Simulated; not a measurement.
# How long does CCSD(T) take for C4H8BNSi?

C4H8BNSi (SMILES Bn1ccc([SiH3])c1) has 15 atoms, and is taken here as neutral and with spin multiplicity 1. A run at the CCSD(T)/def2-SVP level (142 basis functions) needed 14 s, on 2 threads of an Intel Xeon 6975P-C (Granite Rapids). Every run below took under a minute.

Neighbour distances include: Si–C 1.87 Å, C–N 1.40 to 1.41 Å, C–C 1.37 to 1.46 Å, B–N 1.43 Å. Single points, computed with an electronic-structure code. Each one ran with 2 threads of an Intel Xeon 6975P-C (Granite Rapids).

| Method | Basis | Energy (hartree) | Correlation energy (hartree) | Wall time | Notes |
| --- | --- | --- | --- | --- | --- |
| MP2 | def2-TZVPP (340 functions) | −525.36104 | −1.06304 | 11 s | 11 frozen orbitals |
| CCSD(T) | def2-SVP (142 functions) | −524.90998 | −0.96963 | 14 s | 11 frozen orbitals |

No cost ratio is given, since the runs differ in settings.

Another geometry was used too. Neighbour distances include: Si–C 1.87 Å, C–N 1.38 to 1.39 Å, C–C 1.35 to 1.44 Å, B–N 1.41 Å. Single point, run with an electronic-structure code. Settings: def2-SVP (142 functions); no search from other starts. r²SCAN-D4 took 1.5 s on 2 threads of an Intel Xeon 6975P-C (Granite Rapids). Result: energy −525.90097 hartree, HOMO–LUMO gap 3.75 eV.

The CCSD(T)/def2-SVP run was launched with `dft run input.yaml --threads 2 --pin off --max-ram 5220MiB --events-out events.jsonl --progress --plain --runs-dir runs`.

Times are wall-clock times, each measured once on a host shared with other jobs, which makes it rough. The times of the program are those of a development build of December 2026. Unless noted, its times include a search for a lower state from other starts. The results hold for the settings shown, and need not be converged.
